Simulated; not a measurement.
# C2H5InO: results and run times by method

C2H5InO has 9 atoms, and is taken here as neutral and with spin multiplicity 1. A run at the r²SCAN-D4/def2-SVP level (93 basis functions) finished in 1.5 s, on 2 threads of an Arm Neoverse V1. Every run below took under ten seconds.

Neighbour distances: In–O 1.93 Å, C–C 1.32 Å, O–H 0.95 Å, C–H 1.08 Å. No bond of normal length joins C2H4 and InHO, which come within 3.49 Å. Single points, computed with an electronic-structure code. Each one ran with 2 threads of an Arm Neoverse V1.
- r²SCAN-D4 (def2-SVP, 93 functions; no search from other starts; core potential): 1.5 s; energy −344.42831 hartree
- HF (STO-3G, 47 functions): 0.36 s; energy −5834.32814 hartree

No ratio is drawn from the two times, since the runs differ in settings.

The r²SCAN-D4/def2-SVP run was launched with `dft run input.yaml --threads 2 --pin off --max-ram 4350MiB --events-out events.jsonl --progress --plain --runs-dir runs`.

Each time is the wall time of a single run on a host shared with other jobs, which makes it rough. The program was a development build of December 2026, and later builds may differ in speed. Unless noted, its times include a search for a lower state from other starts. Results belong to these settings; their convergence is not shown here.
